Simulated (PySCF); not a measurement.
Timings for PHF4: SVWN5, G₀W₀@TPSSh and more

PHF4 (SMILES F[PH](F)(F)F) has 6 atoms, and is taken here as neutral and with spin multiplicity 1. A run at the G₀W₀@TPSSh/6-31G* level (76 basis functions) took 34 s in PySCF, on 1 thread of an Intel Xeon at 2.5 GHz (Skylake/Cascade Lake). Every run below took under five minutes.

Neighbour distances: P–F 1.60 Å, P–H 1.38 Å. Single points, computed with PySCF 2.14.0.

Method      Basis                      Energy (hartree)  Correlation energy (hartree)  HOMO–LUMO gap (eV)  Dipole (D)  Wall time  Hardware                                                Notes
SVWN5       def2-TZVP (167 functions)  −737.87900        –                             8.60                1.83        58 s       1 thread, Intel Xeon at 2.7 GHz                         also forces
HF          def2-SVP (79 functions)    −738.70957        –                             20.44               2.34        4.5 s      1 thread, Intel Xeon at 2.7 GHz                         also forces
B3LYP       6-31G* (81 functions)      −741.39310        –                             11.26               1.84        26 s       1 thread, Intel Xeon at 2.7 GHz                         Cartesian functions; also forces
PBE0        def2-SVP (79 functions)    −740.47488        –                             11.74               1.98        35 s       1 thread, Intel Xeon at 2.7 GHz                         also forces
ωB97X       def2-TZVP (167 functions)  −741.54789        –                             16.53               1.92        2.8 min    1 thread, Intel Xeon at 2.7 GHz                         also forces
MP2         3-21G (51 functions)       −735.74355        −0.54287                      –                   –           4.5 s      1 thread, Intel Xeon at 2.7 GHz                         9 frozen orbitals; also forces
G₀W₀@TPSSh  6-31G* (76 functions)      –                 –                             17.71               –           34 s       1 thread, Intel Xeon at 2.5 GHz (Skylake/Cascade Lake)

On like hardware and at like settings, ωB97X/def2-TZVP took about 2.9 times as long as SVWN5/def2-TZVP. No ratio to SVWN5/def2-TZVP is drawn for the other higher levels, since the runs differ in hardware or settings. The GW gap is that between quasiparticle levels.

The G₀W₀@TPSSh/6-31G* run was launched with:
    OMP_NUM_THREADS=1 python calc.py

Times are wall-clock times, each measured once on a host shared with other jobs, which makes it rough. Results belong to these settings; their convergence is not shown here.
